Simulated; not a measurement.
# The cost of calculations on B2H2S

B2H2S (SMILES B1BS1) has 5 atoms, and is taken here as neutral and with spin multiplicity 1. A run at the CCSD(T)/def2-TZVPP level (132 basis functions) needed 3.9 s, on 2 threads of an Intel Xeon Platinum 8488C (Sapphire Rapids). Every run below took under ten seconds.

Neighbour distances: B–S 1.80 Å, B–B 1.59 Å, B–H 1.18 Å. Single points, run with an electronic-structure code. Each one ran with 2 threads of an Intel Xeon Platinum 8488C (Sapphire Rapids).
- PBE0 (def2-TZVPD, 138 functions; also forces): 2.2 s; energy −448.89817 hartree, HOMO–LUMO gap 5.10 eV, dipole 0.16 D
- CCSD(T) (def2-TZVPP, 132 functions; 7 frozen orbitals): 3.9 s; energy −448.49542 hartree, correlation energy −0.41436 hartree

No ratio is drawn from the two times, since the runs differ in settings.

Another geometry was used too. Neighbour distances: B–S 1.78 Å, B–B 1.56 Å, B–H 1.16 Å. Single point, computed with an electronic-structure code. Settings: def2-SVP (56 functions); no search from other starts. r²SCAN-D4 took 0.51 s on 2 threads of an Intel Xeon Platinum 8488C (Sapphire Rapids). Result: energy −448.85426 hartree.

The CCSD(T)/def2-TZVPP run was launched with `dft run input.yaml --threads 2 --pin off --max-ram 4350MiB --events-out events.jsonl --progress --plain --runs-dir runs`.

Each time is the wall time of a single run on a host shared with other jobs, which makes it rough. The times of the program are those of a development build of December 2026. Unless noted, its times include a search for a lower state from other starts. Results belong to these settings; their convergence is not shown here.
